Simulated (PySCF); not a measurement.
# HfHBr3 at 9 levels of theory: results, times and hardware

HfHBr3 has 5 atoms, and is taken here as neutral and with spin multiplicity 1. A run at the CCSD(T)/def2-TZVPP level (214 basis functions) finished in 9.0 min in PySCF, on 2 threads of an Intel Xeon Platinum 8488C (Sapphire Rapids). Every run below took under ten minutes.

Neighbour distances: Hf–Br 2.47 Å, Hf–H 1.82 Å. Single points, run with PySCF 2.14.0. Settings: def2-TZVPP (214 functions); density fitting; core potential. Each one ran with 2 threads of an Intel Xeon Platinum 8488C (Sapphire Rapids).

| Method | Energy (hartree) | Correlation energy (hartree) | HOMO–LUMO gap (eV) | Dipole (D) | Wall time | Notes |
| --- | --- | --- | --- | --- | --- | --- |
| PBE-D4 | −7770.17575 | – | 4.53 | 0.40 | 18 s |  |
| SVWN5 | −7760.56162 | – | 4.34 | 0.36 | 14 s |  |
| r²SCAN-D4 | −7771.29761 | – | 5.04 | 0.34 | 23 s |  |
| B3LYP-D4 | −7771.42638 | – | 6.12 | 0.32 | 13 s |  |
| PBE0-D4 | −7770.41293 | – | 6.59 | 0.29 | 13 s |  |
| ωB97M-V | −7770.80258 | – | 10.76 | 0.27 | 48 s |  |
| PBE-QIDH | −7769.28044 | – | – | – | 14 s | 42 frozen orbitals |
| MP2 | −7766.35297 | −0.79443 | – | – | 6.6 s | 42 frozen orbitals |
| CCSD(T) | −7766.42901 | −0.87047 | – | – | 9.0 min | 42 frozen orbitals |

On like hardware and at like settings, PBE-QIDH took about 0.76 times as long as PBE-D4, MP2 about 0.37 times and CCSD(T) about 30 times. A ratio under one can come from fewer iterations or a quieter host. MP2 gives 91 % of the correlation energy of CCSD(T).

The CCSD(T) run was launched with `python input.py`.

Each time is the wall time of a single run on a shared host, where other jobs can slow it. The results hold for the settings shown, and need not be converged.
